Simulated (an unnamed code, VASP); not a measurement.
# How long does HSE06 take for AlSi30?

The system is a supercell of composition AlSi30 with a charge of −1 per cell. A run at the HSE06 level (31 atoms, 1×1×1 shifted k mesh) finished in 7.2 min in VASP, with 1 MPI rank on an Intel Xeon (Emerald Rapids).

Cell: 31 atoms, edges of 9.474 Å, angles of 109.5°, 21.12 Å³ per atom. Single points with forces and stress, computed with VASP 6.6.1. Settings: no spin polarisation.
- PBE (plane waves to 400 eV with PAW (Al, Si); 1×1×1 mesh; also fields on a grid): 69 s with 1 MPI rank on an Intel Xeon; no gap, largest force 0.322 eV/Å
- r²SCAN (plane waves to 440 eV with PAW (Al, Si); 1×1×1 shifted mesh; symmetry off): 6.3 min with 1 MPI rank on an Intel Xeon (Emerald Rapids); no gap, largest force 0.152 eV/Å
- HSE06 (plane waves to 400 eV with PAW (Al, Si); 1×1×1 shifted mesh; PRECFOCK = Fast; symmetry off): 7.2 min with 1 MPI rank on an Intel Xeon (Emerald Rapids); largest force 0.173 eV/Å

No ratio to PBE is drawn for r²SCAN or HSE06, since the runs differ in hardware and settings. The times of r²SCAN and HSE06 include a first step with PBE, which took 2.0 min and 88 s.

The cell is the same as above. Single points with forces, computed with the unnamed code. Settings: a 1×1×1 shifted k mesh; no spin polarisation. Each run used one NVIDIA H100 GPU and 2 threads of an AMD EPYC 7R13 (Zen 3).
- PBE (plane waves to 550 eV with PAW): no gap, largest force 0.019 eV/Å
- r²SCAN (plane waves to 500 eV with PAW): no gap, largest force 0.137 eV/Å

Each step of the HSE06 run was launched with `mpirun -np 1 vasp_std > vasp.out`.

Each time is the wall time of a single run on a host shared with other jobs, which makes it rough. The 1×1×1 mesh is coarse, and a denser one would cost more. The results hold for the settings shown, and need not be converged.
